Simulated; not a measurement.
# TeOCl2 at 12 levels of theory: results, times and hardware

TeOCl2 has 4 atoms, and is taken here as neutral and with spin multiplicity 1. A run at the CCSD(T)/def2-TZVPP level (165 basis functions) needed 40 s, on 4 threads of an Arm Neoverse V1, building on an earlier run. Every run below took under a minute.

Neighbour distances: Te–Cl 2.42 Å, Te–O 1.83 Å. Single points, computed with an electronic-structure code. Settings: no search from other starts. Hardware for each run: 4 threads of an Arm Neoverse V1.

| Method | Basis | Energy (hartree) | Correlation energy (hartree) | HOMO–LUMO gap (eV) | Dipole (D) | Wall time | Notes |
| --- | --- | --- | --- | --- | --- | --- | --- |
| PBE-D4 | def2-TZVP (155 functions) | −1263.29252 | – | 3.53 | 3.12 | 1.4 s | core potential; started from an earlier run; also forces |
| revPBE-D4 | def2-TZVP (155 functions) | −1263.60705 | – | 3.55 | – | 1.1 s | core potential; started from an earlier run |
| B97M-V | def2-TZVP (155 functions) | −1263.45954 | – | 4.03 | – | 4.1 s | core potential; started from an earlier run |
| r²SCAN-D4 | def2-TZVP (155 functions) | −1263.73993 | – | 3.89 | – | 2.5 s | core potential; started from an earlier run |
| HF | STO-3G (50 functions) | −7530.01970 | – | 11.36 | – | 0.25 s |  |
| CAM-B3LYP-D4 | def2-TZVP (155 functions) | −1263.71753 | – | 7.75 | – | 1.8 s | core potential; started from an earlier run |
| HSE06-D4 | def2-TZVP (155 functions) | −1263.33295 | – | 4.74 | – | 1.8 s | core potential; started from an earlier run |
| PBE0-D4 | def2-TZVP (155 functions) | −1263.35254 | – | 5.50 | – | 1.6 s | core potential; started from an earlier run |
| PBE-QIDH | def2-TZVP (155 functions) | −1262.99496 | – | – | – | 3.0 s | 15 frozen orbitals; core potential; started from an earlier run |
| MP2 | def2-TZVP (155 functions) | −1261.98486 | −1.09557 | – | – | 1.4 s | 15 frozen orbitals; core potential; started from an earlier run |
| RPA@PBE | def2-TZVP (155 functions) | −1262.39874 | −1.58371 | – | – | 2.2 s | 15 frozen orbitals; core potential; started from an earlier run |
| CCSD(T) | def2-TZVPP (165 functions) | −1262.03078 | −1.14139 | – | – | 40 s | 15 frozen orbitals; core potential; started from an earlier run |

No ratio to PBE-D4/def2-TZVP is drawn for the higher levels, since the runs differ in settings.

The CCSD(T)/def2-TZVPP run was launched with `dft run in.yaml --threads 4 --pin off --events-out ev --progress --plain --max-ram 3916MiB`.

Each time is the wall time of a single run on a shared host, where other jobs can slow it. The program was a development build of December 2026, and later builds may differ in speed. The results hold for the settings shown, and need not be converged.
